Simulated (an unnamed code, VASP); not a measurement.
# Tl4BrCl3 at 5 levels of theory: results, times and hardware

The system is a crystal of composition Tl4BrCl3. A run at the HSE06 level (8 atoms, 4×4×2 k mesh) took 7.1 min in the unnamed code, on 4 threads of an Intel Xeon at 2.5 GHz (Skylake/Cascade Lake).

Cell: 8 atoms, space group Pmmm, edges of 3.841, 5.425 and 10.831 Å, angles of 90°, 28.21 Å³ per atom. Single points with forces, stress and bands on a path, run with the unnamed code. Settings: no spin polarisation. Each run used 4 threads of an Intel Xeon at 2.5 GHz (Skylake/Cascade Lake).

| Method | Basis | k mesh | Gap (eV) | Pressure (GPa) | Largest force (eV/Å) | Wall time | Notes |
| --- | --- | --- | --- | --- | --- | --- | --- |
| PBE | PAW, 420 eV | 6×6×2 | 1.77 | 2.2 | 0.007 | 25 s | also fields on a grid |
| r²SCAN | PAW, 500 eV | 6×6×2 | 2.18 | 1.1 | 0.002 | 26 s | also fields on a grid |
| HSE06 | PAW, 420 eV | 4×4×2 | 2.47 | 1.8 | 0.010 | 7.1 min |  |
| PBE0 | PAW, 420 eV | 4×4×2 | 3.11 | 1.7 | 0.008 | 5.7 min |  |

No ratio to PBE is drawn for r²SCAN, HSE06 or PBE0, since the runs differ in settings.

Starting cell: 8 atoms, space group Pmmm, edges of 3.816, 5.394 and 10.747 Å, angles of 90°, 27.65 Å³ per atom. Relaxation of cell and atoms, run with VASP 6.6.1. Settings: plane waves to 550 eV with PAW (Br, Cl, Tl_d); a 6×4×2 k mesh; no spin polarisation; r²SCAN+rVV10 with 1 MPI rank on an AMD EPYC (Zen 5). Result: relaxed volume 28.27 Å³/atom, gap 2.14 eV.

The HSE06 run was launched with `dft run input.yaml --threads 4 --pin off --max-ram 5529MiB --backend cpu --events-out ev --progress --plain --runs-dir out`.

Each time is the wall time of a single run on a host shared with other jobs, which makes it rough. The unnamed code was a development build of December 2026, and later builds may differ in speed. Gaps are read on the k mesh, which can miss the band edges. The results hold for the settings shown, and need not be converged.
